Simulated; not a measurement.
Al9B: results and run times by method

Al9B has 10 atoms, and is taken here as neutral and with spin multiplicity 1. A run at the PBE0-D4/def2-TZVP level (364 basis functions) needed 33 s, on 4 threads of an Arm Neoverse V1, building on an earlier run. Every run below took under a minute.

Neighbour distances: Al–Al 2.46 to 2.98 Å, Al–B 1.99 to 2.28 Å. Single points, run with an electronic-structure code. Settings: def2-TZVP (364 functions); no search from other starts; started from an earlier run. Hardware for each run: 4 threads of an Arm Neoverse V1.

Method     Energy (hartree)  HOMO–LUMO gap (eV)  Dipole (D)  Wall time  Notes
PBE-D4     −2205.59974       0.58                1.13        16 s       also forces
r²SCAN-D4  −2206.54658       0.71                –           30 s
PBE0-D4    −2205.76507       1.73                –           33 s

No ratio to PBE-D4 is drawn for r²SCAN-D4 or PBE0-D4, since the runs differ in settings.

The PBE0-D4 run was launched with:
    dft run in.yaml --threads 4 --pin off --events-out ev --progress --plain --max-ram 6963MiB

Times are wall-clock times, each measured once on a shared host, where other jobs can slow it. The times of the program are those of a development build of December 2026. The results hold for the settings shown, and need not be converged.
